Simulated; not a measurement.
# Timings for C4H3F: r²SCAN, MP2 and more

C4H3F (SMILES FC1=C[CH+][CH]1) has 8 atoms, and is taken here with a charge of +1 and with spin multiplicity 2. A run at the MP2/def2-TZVPP level (197 basis functions) took 4.2 s, on 2 threads of an Intel Xeon 6975P-C (Granite Rapids). Every run below took under ten seconds.

Neighbour distances: C–F 1.25 Å, C–C 1.43 to 1.44 Å, C–H 1.09 to 1.10 Å. Single points, run with an electronic-structure code. Settings: unrestricted. Each one ran with 2 threads of an Intel Xeon 6975P-C (Granite Rapids).

| Method | Basis | Energy (hartree) | Correlation energy (hartree) | Wall time | Notes |
| --- | --- | --- | --- | --- | --- |
| PBE0 | def2-TZVPD (215 functions) | −253.46049 | – | 5.7 s | also forces |
| MP2 | def2-TZVPP (197 functions) | −253.17438 | −0.79778 | 4.2 s | 5 frozen orbitals |
| CCSD(T) | def2-SVP (85 functions) | −252.77733 | −0.70300 | 8.4 s | 5 frozen orbitals |

No ratio to PBE0/def2-TZVPD is drawn for MP2/def2-TZVPP or CCSD(T)/def2-SVP, since the runs differ in settings.

Another geometry was used too. Neighbour distances: C–F 1.27 Å, C–C 1.37 to 1.50 Å, C–H 1.08 Å. Single point, run with an electronic-structure code. Settings: def2-SVP (85 functions); unrestricted; no search from other starts. r²SCAN-D4 took 1.2 s on 2 threads of an Intel Xeon 6975P-C (Granite Rapids). Result: energy −253.31049 hartree.

The MP2/def2-TZVPP run was launched with `dft run input.yaml --threads 2 --pin off --max-ram 4350MiB --events-out events.jsonl --progress --plain --runs-dir runs`.

Each time is the wall time of a single run on a host shared with other jobs, which makes it rough. The times of the program are those of a development build of December 2026. Unless noted, its times include a search for a lower state from other starts. Results belong to these settings; their convergence is not shown here.
